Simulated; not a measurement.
# Timings for C32H18S2: PBE, PBE0 and more

C32H18S2 (SMILES SC#Cc1ccc(C#Cc2ccc(C#Cc3ccc(C#Cc4ccc(S)cc4)cc3)cc2)cc1) has 52 atoms, and is taken here as neutral and with spin multiplicity 1. A run at the PBE0-D4/def2-TZVP level (1174 basis functions) needed 8.0 s, on one NVIDIA H100 GPU and 2 threads of an AMD EPYC 7R13 (Zen 3), building on an earlier run. Every run below took under a minute.

Neighbour distances: C–S 1.68 to 1.77 Å, C–C 1.23 to 1.42 Å, S–H 1.35 to 1.36 Å, C–H 1.09 Å. Single points, computed with an electronic-structure code. Settings: def2-TZVP (1174 functions); no search from other starts; density fitting; started from an earlier run. Each run used one NVIDIA H100 GPU and 2 threads of an AMD EPYC 7R13 (Zen 3).

| Method | Energy (hartree) | HOMO–LUMO gap (eV) | Dipole (D) | Wall time | Notes |
| --- | --- | --- | --- | --- | --- |
| PBE-D4 | −2025.04580 | 1.95 | 1.53 | 11 s | also forces |
| r²SCAN-D4 | −2026.13821 | 2.12 | – | 7.5 s |  |
| PBE0-D4 | −2025.17443 | 3.30 | – | 8.0 s |  |

No ratio to PBE-D4 is drawn for r²SCAN-D4 or PBE0-D4, since the runs differ in settings.

The PBE0-D4 run was launched with `dft run in.yaml --threads 2 --pin off --events-out ev --progress --plain --max-ram 31744MiB --backend cuda --devices 0, --max-vram 18GiB`.

Each time is the wall time of a single run on a shared host, where other jobs can slow it. Other jobs may have used the GPU too. The times of the program are those of a development build of December 2026. Results belong to these settings; their convergence is not shown here.
